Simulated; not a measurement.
# SiPH5OF at 2 levels of theory: results, times and hardware

SiPH5OF (SMILES FP[OH+][SiH3]) has 9 atoms, and is taken here with a charge of +1 and with spin multiplicity 1. A run at the r²SCAN-D4/def2-SVP level (89 basis functions) took 2.4 s, on 1 thread of an Intel Xeon Platinum 8259CL (Cascade Lake). Every run below took under ten seconds.

Neighbour distances include: P–F 1.60 Å, P–O 1.77 Å, Si–O 1.94 Å, P–H 1.41 Å. Single points, computed with an electronic-structure code. Each run used 1 thread of an Intel Xeon Platinum 8259CL (Cascade Lake).
- r²SCAN-D4 (def2-SVP, 89 functions; no search from other starts): 2.4 s; energy −808.19003 hartree, HOMO–LUMO gap 5.16 eV
- HF (STO-3G, 33 functions): 0.36 s; energy −797.16365 hartree

No cost ratio is given, since the runs differ in settings.

The r²SCAN-D4/def2-SVP run was launched with `dft run input.yaml --threads 1 --pin off --max-ram 2610MiB --events-out events.jsonl --progress --plain --runs-dir runs`.

Times are wall-clock times, each measured once on a shared host, where other jobs can slow it. The program was a development build of December 2026, and later builds may differ in speed. Unless noted, its times include a search for a lower state from other starts. Results belong to these settings; their convergence is not shown here.
